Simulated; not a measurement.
# CH4Ga at 13 levels of theory: results, times and hardware

CH4Ga has 6 atoms, and is taken here as neutral and with spin multiplicity 2. A run at the CCSDT(Q)/cc-pVDZ level (61 basis functions) took 51 s, on 1 thread of an Arm Neoverse V1.

Neighbour distances: Ga–C 1.94 Å, Ga–H 1.57 Å, C–H 1.09 Å. Single points, run with an electronic-structure code. Settings: cc-pVDZ (61 functions). Hardware for each run: 1 thread of an Arm Neoverse V1.

| Method | Energy (hartree) | Correlation energy (hartree) | Wall time | Notes |
| --- | --- | --- | --- | --- |
| PBE | −1964.88468 | – | 1.6 s | unrestricted |
| B97M-V | −1964.87673 | – | 9.0 s | unrestricted |
| r²SCAN | −1965.20750 | – | 4.2 s | unrestricted |
| HF | −1963.35021 | – | 0.75 s | unrestricted |
| B3LYP | −1965.30010 | – | 2.5 s | unrestricted |
| PBE0 | −1964.93970 | – | 2.5 s | unrestricted |
| ωB97M-V | −1965.10464 | – | 11 s | unrestricted |
| B2PLYP | −1964.77377 | – | 2.7 s | 15 frozen orbitals; unrestricted |
| MP2 | −1963.55688 | −0.21011 | 0.60 s | 10 frozen orbitals; restricted open-shell; no search from other starts |
| RPA@PBE | −1963.68683 | −0.36616 | 2.3 s | 15 frozen orbitals; unrestricted |
| FIC-NEVPT4(SD)(9,9) | −1963.57186 | – | 21 s | frozen core; restricted open-shell |
| CCSD(T) | −1963.57536 | −0.22514 | 2.1 s | 15 frozen orbitals; unrestricted |
| CCSDT(Q) | −1963.57644 | −0.22622 | 51 s | 15 frozen orbitals; unrestricted |

No ratio to PBE is drawn for the higher levels, because of different settings or searches for a lower state. CCSDT(Q) lies 1.08 millihartree below CCSD(T).

The CCSDT(Q) run was launched with `dft run in.yaml --threads 1 --pin off --events-out ev --progress --plain --max-ram 2393MiB`.

Times are wall-clock times, each measured once on a shared host, where other jobs can slow it. The times of the program are those of a development build of December 2026. Unless noted, its times include a search for a lower state from other starts. Results belong to these settings; their convergence is not shown here.
